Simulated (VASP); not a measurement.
# CaCuSeF: results and run times by method

The system is a crystal of composition CaCuSeF. A run at the HSE06 level (8 atoms, 3×3×1 k mesh) needed 15 min in VASP, with 1 MPI rank on an AMD EPYC 7R13 (Zen 3).

Cell: 8 atoms, space group P4/nmm, edges of 3.949, 3.949 and 8.594 Å, angles of 90°, 16.75 Å³ per atom. Single points with forces and stress, run with VASP 6.6.1. Settings: plane waves to 520 eV with PAW (Ca_sv, Cu, F, Se); no spin polarisation.
- PBE (5×5×2 mesh): 2.9 min with 1 MPI rank on an Intel Xeon Platinum 8375C (Ice Lake); no gap, pressure 16.0 GPa, largest force 6.297 eV/Å
- HSE06 (3×3×1 mesh): 15 min with 1 MPI rank on an AMD EPYC 7R13 (Zen 3); no gap, pressure 14.0 GPa, largest force 6.955 eV/Å

No ratio is drawn from the two times, since the runs differ in hardware and settings. The forces show that the atoms are well away from equilibrium. The time of HSE06 includes a first step with PBE, which took 24 s. A busy host probably lengthened the run of HSE06.

Each step of the HSE06 run was launched with `mpirun -np 1 vasp_std > vasp.out`.

Each time is the wall time of a single run on a host shared with other jobs, which makes it rough. The 3×3×1 mesh is coarse, and a denser one would cost more. The results hold for the settings shown, and need not be converged.
